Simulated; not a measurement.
# What HF and r²SCAN cost for Sn2Si2H3F

Sn2Si2H3F has 8 atoms, and is taken here as neutral and with spin multiplicity 1. A run at the r²SCAN-D4/def2-SVP level (117 basis functions) took 5.7 s, on 2 threads of an Intel Xeon Platinum 8259CL (Cascade Lake). Every run below took under a minute.

Neighbour distances: Sn–Si 2.67 Å, Sn–F 2.13 Å, Si–Si 2.27 Å. No bond of normal length joins its 5 pieces, which come within 2.34 Å. Single points, computed with an electronic-structure code. Each one ran with 2 threads of an Intel Xeon Platinum 8259CL (Cascade Lake).

| Method | Basis | Energy (hartree) | HOMO–LUMO gap (eV) | Wall time | Notes |
| --- | --- | --- | --- | --- | --- |
| r²SCAN-D4 | def2-SVP (117 functions) | −1108.84363 | 0.95 | 5.7 s | no search from other starts; core potential |
| HF | STO-3G (80 functions) | −12597.01501 | – | 11 s |  |

No cost ratio is given, since the runs differ in settings.

The r²SCAN-D4/def2-SVP run was launched with `dft run input.yaml --threads 2 --pin off --max-ram 4350MiB --events-out events.jsonl --progress --plain --runs-dir runs`.

Each time is the wall time of a single run on a shared host, where other jobs can slow it. The times of the program are those of a development build of December 2026. Unless noted, its times include a search for a lower state from other starts. The results hold for the settings shown, and need not be converged.
